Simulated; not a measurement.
# LiSiHOF at 2 levels of theory: results, times and hardware

LiSiHOF has 5 atoms, and is taken here with a charge of +1 and with spin multiplicity 1. A run at the r²SCAN-D4/def2-SVP level (60 basis functions) took 0.82 s, on 1 thread of an Intel Xeon 6975P-C (Granite Rapids). Every run below took under ten seconds.

Neighbour distances: Si–F 1.74 Å, Si–O 1.49 Å, Li–F 1.72 Å, Si–H 1.44 Å. Single points, computed with an electronic-structure code. Hardware for each run: 1 thread of an Intel Xeon 6975P-C (Granite Rapids).

| Method | Basis | Energy (hartree) | HOMO–LUMO gap (eV) | Wall time | Notes |
| --- | --- | --- | --- | --- | --- |
| r²SCAN-D4 | def2-SVP (60 functions) | −472.17859 | 5.47 | 0.82 s | no search from other starts |
| HF | STO-3G (25 functions) | −465.25287 | – | 0.10 s |  |

No ratio is drawn from the two times, since the runs differ in settings.

The r²SCAN-D4/def2-SVP run was launched with `dft run input.yaml --threads 1 --pin off --max-ram 2610MiB --events-out events.jsonl --progress --plain --runs-dir runs`.

Times are wall-clock times, each measured once on a shared host, where other jobs can slow it. The program was a development build of December 2026, and later builds may differ in speed. Unless noted, its times include a search for a lower state from other starts. The results hold for the settings shown, and need not be converged.
